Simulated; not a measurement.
# What r²SCAN and CCSD(T) cost for C2HFO

C2HFO (SMILES OC#CF) has 5 atoms, and is taken here as neutral and with spin multiplicity 1. A run at the CCSD(T)/def2-TZVPP level (138 basis functions) took 46 s, on 1 thread of an Intel Xeon at 2.5 GHz (Skylake/Cascade Lake).

Neighbour distances: C–F 1.30 Å, C–O 1.32 Å, C–C 1.22 Å, O–H 0.98 Å. Single points, run with an electronic-structure code. Each run used 1 thread of an Intel Xeon at 2.5 GHz (Skylake/Cascade Lake).
- PBE0 (def2-TZVPD, 163 functions; also forces): 9.1 s; energy −251.58903 hartree, HOMO–LUMO gap 6.82 eV, dipole 2.01 D
- CCSD(T) (def2-TZVPP, 138 functions; 4 frozen orbitals): 46 s; energy −251.41014 hartree, correlation energy −0.82054 hartree

No cost ratio is given, since the runs differ in settings.

Another geometry was used too. Neighbour distances: C–F 1.30 Å, C–O 1.30 Å, C–C 1.19 Å, O–H 0.97 Å. Single point, run with an electronic-structure code. Settings: def2-SVP (61 functions); no search from other starts. r²SCAN-D4 took 2.6 s on 1 thread of an Intel Xeon at 2.5 GHz (Skylake/Cascade Lake). Result: energy −251.42731 hartree.

The CCSD(T)/def2-TZVPP run was launched with `dft run input.yaml --threads 1 --pin off --max-ram 2610MiB --events-out events.jsonl --progress --plain --runs-dir runs`.

Each time is the wall time of a single run on a host shared with other jobs, which makes it rough. The times of the program are those of a development build of December 2026. Unless noted, its times include a search for a lower state from other starts. The results hold for the settings shown, and need not be converged.
